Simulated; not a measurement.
Timings for CH7BNO: PBE and PBE0

CH7BNO has 11 atoms, and is taken here as neutral and with spin multiplicity 2. A geometry optimisation at the PBE0/6-31G* level (74 basis functions) took 71 s, on 2 threads of an AMD EPYC 7R43 (Zen 3). Every run below took under five minutes.

Neighbour distances at the start include: B–O 1.37 Å, B–N 1.40 Å, O–H 0.96 Å, N–H 1.01 Å. No bond of normal length joins BNH4O and CH3, which come within 2.32 Å. Geometry optimisation, run with an electronic-structure code. Settings: 6-31G* (74 functions); unrestricted. PBE0 took 71 s on 2 threads of an AMD EPYC 7R43 (Zen 3). Result: energy −196.90980 hartree, dipole 0.65 D.

Neighbour distances at the start include: B–O 1.38 Å, B–N 1.41 Å, O–H 0.97 Å, N–H 1.02 Å. No bond of normal length joins BNH4O and CH3, which come within 2.31 Å. Geometry optimisation, computed with an electronic-structure code. Settings: def2-SVP (91 functions); unrestricted. PBE-D4 took 13 s on 4 threads of an Arm Neoverse V1. Result: energy −196.75648 hartree, dipole 0.57 D.

The PBE0/6-31G* run was launched with:
    dft run input.yaml --threads 2 --pin off --max-ram 3072MiB --backend cpu --events-out ev --progress --plain --runs-dir out

Each time is the wall time of a single run on a shared host, where other jobs can slow it. The program was a development build of December 2026, and later builds may differ in speed. Unless noted, its times include a search for a lower state from other starts. Results belong to these settings; their convergence is not shown here.
